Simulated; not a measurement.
# How long does CCSDT(Q) take for ZrF2?

ZrF2 has 3 atoms, and is taken here as neutral and with spin multiplicity 1. A run at the CCSDT(Q)/def2-SVP level (59 basis functions) took 18 s, on one NVIDIA H100 GPU and 2 threads of an AMD EPYC 7R13 (Zen 3).

Neighbour distances: Zr–F 1.91 Å. Single points, run with an electronic-structure code. Settings: def2-SVP (59 functions); core potential.

| Method | Energy (hartree) | Correlation energy (hartree) | Wall time | Hardware | Notes |
| --- | --- | --- | --- | --- | --- |
| PBE | −246.48633 | – | 19 s | 1 thread, AMD EPYC 7R13 (Zen 3) | unrestricted |
| r²SCAN | −246.59932 | – | 50 s | 1 thread, AMD EPYC 7R13 (Zen 3) | unrestricted |
| HF | −245.34794 | – | 4.6 s | 1 thread, AMD EPYC 7R13 (Zen 3) | unrestricted |
| B3LYP | −246.67505 | – | 18 s | 1 thread, AMD EPYC 7R13 (Zen 3) | unrestricted |
| PBE0 | −246.45346 | – | 10 s | 1 thread, AMD EPYC 7R13 (Zen 3) | unrestricted |
| ωB97M-V | −246.52174 | – | 42 s | 1 thread, AMD EPYC 7R13 (Zen 3) | unrestricted |
| B2PLYP | −246.35384 | – | 16 s | 1 thread, AMD EPYC 7R13 (Zen 3) | 6 frozen orbitals; unrestricted |
| RPA@PBE | −245.97569 | −0.68240 | 20 s | 1 thread, AMD EPYC 7R13 (Zen 3) | 6 frozen orbitals; unrestricted |
| CCSD(T) | −245.80266 | −0.48769 | 8.0 s | 1 thread, AMD EPYC 7R13 (Zen 3) | 6 frozen orbitals |
| CCSDT(Q) | −245.80458 | −0.48961 | 18 s | 1 × NVIDIA H100 + 2 threads, AMD EPYC 7R13 (Zen 3) | 6 frozen orbitals |

No ratio to PBE is drawn for the higher levels, because of different hardware or settings or searches for a lower state. ⟨S²⟩ of the unrestricted determinant reaches 0.99, against 0.00 for a pure spin state. CCSDT(Q) lies 1.92 millihartree below CCSD(T).

The CCSDT(Q) run was launched with `dft run in.yaml --threads 2 --pin off --events-out ev --progress --plain --max-ram 24576MiB --backend cuda --devices 0, --max-vram 18GiB`.

Times are wall-clock times, each measured once on a shared host, where other jobs can slow it. Other jobs may have used the GPU too. The program was a development build of December 2026, and later builds may differ in speed. Unless noted, its times include a search for a lower state from other starts. The results hold for the settings shown, and need not be converged.
